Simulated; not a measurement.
CH2OS at 6 levels of theory: results, times and hardware

CH2OS has 5 atoms, and is taken here as neutral and with spin multiplicity 1. A run at the CCSD(T)/def2-TZVPP level (132 basis functions) took 6.0 s, on 2 threads of an Arm Neoverse V2. Every run below took under ten seconds.

Neighbour distances: S–O 1.47 Å, C–S 1.66 Å, S–H 1.39 Å. Single points, computed with an electronic-structure code. Settings: def2-TZVPP (132 functions). Hardware for each run: 2 threads of an Arm Neoverse V2.

Method     Energy (hartree)  Correlation energy (hartree)  HOMO–LUMO gap (eV)  Wall time  Notes
PBE-D4     −512.19555        –                             –                   1.6 s
r²SCAN-D4  −512.39736        –                             –                   3.3 s
B3LYP-D4   −512.50282        –                             –                   1.1 s
PBE0-D4    −512.21323        –                             2.59                1.1 s
ωB97M-V    −512.41375        –                             –                   8.5 s
CCSD(T)    −511.78961        −0.62417                      –                   6.0 s      7 frozen orbitals

At the same numerical settings on the same kind of machine, r²SCAN-D4 took about 2.1 times as long as PBE-D4, ωB97M-V about 5.5 times and CCSD(T) about 3.9 times.

The CCSD(T) run was launched with:
    dft run in.yaml --threads 2 --pin off --events-out ev --progress --plain --max-ram 4352MiB

Each time is the wall time of a single run on a shared host, where other jobs can slow it. The times of the program are those of a development build of December 2026. Unless noted, its times include a search for a lower state from other starts. Results belong to these settings; their convergence is not shown here.
